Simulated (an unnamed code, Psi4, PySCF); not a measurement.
# Timings for ZnHOCl: PBE, CCSD(T) and more

ZnHOCl has 4 atoms, and is taken here as neutral and with spin multiplicity 1. A run at the CCSD(T)/def2-TZVPP level (151 basis functions) finished in 8.0 s in the unnamed code, on 4 threads of a virtual AMD Turin.

Neighbour distances: Zn–Cl 2.08 Å, Zn–O 1.77 Å, O–H 0.96 Å. The geometry need not be a minimum. Single points, run with the unnamed code. Hardware for each run: 4 threads of a virtual AMD Turin.

| Method | Basis | Energy (hartree) | Correlation energy (hartree) | HOMO–LUMO gap (eV) | Wall time | Notes |
| --- | --- | --- | --- | --- | --- | --- |
| LDA | def2-TZVPP (151 functions) | −2310.62665 | – | – | 0.96 s |  |
| PBE-D4 | def2-TZVPP (151 functions) | −2315.01277 | – | – | 1.1 s |  |
| B97M-V | def2-TZVPP (151 functions) | −2315.04361 | – | – | 3.3 s |  |
| r²SCAN-D4 | def2-TZVPP (151 functions) | −2315.46502 | – | – | 2.2 s |  |
| B3LYP-D4 | def2-TZVPP (151 functions) | −2315.61356 | – | – | 1.5 s |  |
| PBE0-D4 | def2-TZVPP (151 functions) | −2315.06524 | – | 7.27 | 1.3 s |  |
| ωB97M-V | def2-TZVPP (151 functions) | −2315.40369 | – | – | 3.6 s |  |
| PBE-QIDH | def2-TZVPP (151 functions) | −2314.72620 | – | – | 2.7 s | 15 frozen orbitals |
| MP2 | def2-QZVPP (257 functions) | −2313.94506 | −1.01229 | – | 5.5 s | 15 frozen orbitals |
| RPA@PBE | def2-TZVPP (151 functions) | −2314.10969 | −1.30121 | – | 2.6 s | 15 frozen orbitals |
| CCSD(T) | def2-TZVPP (151 functions) | −2313.80726 | −0.93488 | – | 8.0 s | 15 frozen orbitals |

At the same numerical settings on the same kind of machine, PBE-QIDH/def2-TZVPP took about 2.4 times as long as PBE-D4/def2-TZVPP, RPA@PBE/def2-TZVPP about 2.4 times and CCSD(T)/def2-TZVPP about 7.2 times. No ratio to PBE-D4/def2-TZVPP is drawn for MP2/def2-QZVPP, since the runs differ in settings.

Neighbour distances: Zn–Cl 2.08 Å, Zn–O 1.77 Å, O–H 0.96 Å. Single points, computed with PySCF 2.14.0. Settings: def2-TZVPP (151 functions); density fitting. Each run used 2 threads of an Intel Xeon 6975P-C (Granite Rapids).

| Method | Energy (hartree) | Correlation energy (hartree) | HOMO–LUMO gap (eV) | Dipole (D) | Notes |
| --- | --- | --- | --- | --- | --- |
| PBE-D4 | −2315.01285 | – | 4.76 | 1.60 |  |
| r²SCAN-D4 | −2315.46512 | – | 5.42 | 1.65 |  |
| ωB97M-V | −2315.40377 | – | 11.37 | 1.65 |  |
| B2PLYP | −2315.18856 | – | – | – | 11 frozen orbitals |
| MP2 | −2314.13632 | −1.26409 | – | – | 11 frozen orbitals |
| CCSD(T) | −2314.10405 | −1.23182 | – | – | 11 frozen orbitals |

MP2 gives 103 % of the correlation energy of CCSD(T).

Neighbour distances at the start: Zn–Cl 2.24 Å, Zn–O 1.79 Å, O–H 1.01 Å. Geometry optimisations, computed with the unnamed code.

| Method | Basis | Energy (hartree) | Dipole (D) | Wall time | Hardware |
| --- | --- | --- | --- | --- | --- |
| PBE-D4 | def2-SVP (68 functions) | −2314.47863 | 1.88 | 13 s | 1 thread, Arm Neoverse V1 |
| r²SCAN-D4 | def2-mTZVP (82 functions) | −2315.44799 | 1.76 | 11 s | 2 threads, Intel Xeon 6975P-C (Granite Rapids) |
| B3LYP-D4 | def2-SVP (68 functions) | −2315.08442 | 1.87 | 16 s | 1 thread, Arm Neoverse V1 |

No ratio to PBE-D4/def2-SVP is drawn for r²SCAN-D4/def2-mTZVP or B3LYP-D4/def2-SVP, because of different hardware or settings or possibly different numbers of steps.

Neighbour distances: Zn–Cl 2.08 Å, Zn–O 1.77 Å, O–H 0.96 Å. Single points, computed with Psi4 1.11. Settings: density fitting.

| Method | Basis | Energy (hartree) | Correlation energy (hartree) | HOMO–LUMO gap (eV) | Dipole (D) | Hardware | Notes |
| --- | --- | --- | --- | --- | --- | --- | --- |
| KMLYP | aug-cc-pVQZ (350 functions) | −2314.18074 | – | 9.94 | 1.69 | 1 thread, Intel Xeon Platinum 8488C (Sapphire Rapids) |  |
| MP2 | 6-31G** (78 functions) | −2313.20987 | −0.71092 | – | – | 1 thread, Intel Xeon Platinum 8259CL (Cascade Lake) | no frozen orbitals; density fitting for correlation; Cartesian functions |

The CCSD(T)/def2-TZVPP (unnamed code) run was launched with `dft run in.yaml --threads 4 --pin off --events-out ev --progress --plain --max-ram 9574MiB`.

Each time is the wall time of a single run on a host shared with other jobs, which makes it rough. The unnamed code was a development build of December 2026, and later builds may differ in speed. Unless noted, its times include a search for a lower state from other starts. Results belong to these settings; their convergence is not shown here.
